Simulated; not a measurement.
# Si4O3 at 8 levels of theory: results, times and hardware

Si4O3 has 7 atoms, and is taken here with a charge of +1 and with spin multiplicity 2. A run at the CCSD(T)/def2-SVP level (114 basis functions) took 22 s, on 4 threads of an Arm Neoverse V2, building on an earlier run.

Neighbour distances: Si–O 1.64 to 1.78 Å. Single points, run with an electronic-structure code. Settings: unrestricted; no search from other starts; started from an earlier run. Hardware for each run: 4 threads of an Arm Neoverse V2.

| Method | Basis | Energy (hartree) | Correlation energy (hartree) | Wall time | Notes |
| --- | --- | --- | --- | --- | --- |
| PBE-D4 | def2-TZVP (241 functions) | −1382.86072 | – | 4.8 s |  |
| revPBE-D4 | def2-TZVP (241 functions) | −1383.37681 | – | 4.6 s |  |
| r²SCAN-D4 | def2-TZVP (241 functions) | −1383.43636 | – | 12 s |  |
| CAM-B3LYP-D4 | def2-TZVP (241 functions) | −1383.63109 | – | 14 s |  |
| PBE0-D4 | def2-TZVP (241 functions) | −1382.93621 | – | 9.5 s |  |
| MP2 | def2-TZVP (241 functions) | −1381.40077 | −1.02685 | 24 s | 23 frozen orbitals |
| RPA@PBE | def2-TZVP (241 functions) | −1381.93427 | −1.66781 | 9.0 s | 23 frozen orbitals |
| CCSD(T) | def2-SVP (114 functions) | −1380.55981 | −0.89061 | 22 s | 23 frozen orbitals |

No ratio to PBE-D4/def2-TZVP is drawn for the higher levels, because of different settings or a start from an earlier run.

The CCSD(T)/def2-SVP run was launched with `dft run in.yaml --threads 4 --pin off --events-out ev --progress --plain --max-ram 4787MiB`.

Each time is the wall time of a single run on a host shared with other jobs, which makes it rough. The program was a development build of December 2026, and later builds may differ in speed. Results belong to these settings; their convergence is not shown here.
